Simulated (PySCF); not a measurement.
# Timings for C4H11N2: OPBE and PBE0

C4H11N2 (SMILES NCC1C[NH2+]C1) has 17 atoms, and is taken here with a charge of +1 and with spin multiplicity 1. An NMR calculation at the PBE0/pcSseg-1 level (157 basis functions) took 18 s in PySCF, on 1 thread of an Arm Neoverse V2. Every run below took under a minute.

Neighbour distances: C–N 1.48 Å, C–C 1.53 to 1.54 Å, N–H 1.01 to 1.11 Å, C–H 1.09 Å. NMR calculations, run with PySCF 2.14.0 (with in-house routines). Settings: pcSseg-1 (157 functions); density fitting. Hardware for each run: 1 thread of an Arm Neoverse V2.

| Method | Mean C shielding (ppm) | Mean H shielding (ppm) | HOMO–LUMO gap (eV) | Wall time | Notes |
| --- | --- | --- | --- | --- | --- |
| OPBE | 139.5 | 26.83 | 6.91 | 14 s |  |
| PBE0 | 138.4 | 26.87 | 9.08 | 18 s | also field gradients and fields on a grid |

No ratio is drawn from the two times, since the runs differ in settings.

Times are wall-clock times, each measured once on a shared host, where other jobs can slow it. The results hold for the settings shown, and need not be converged.
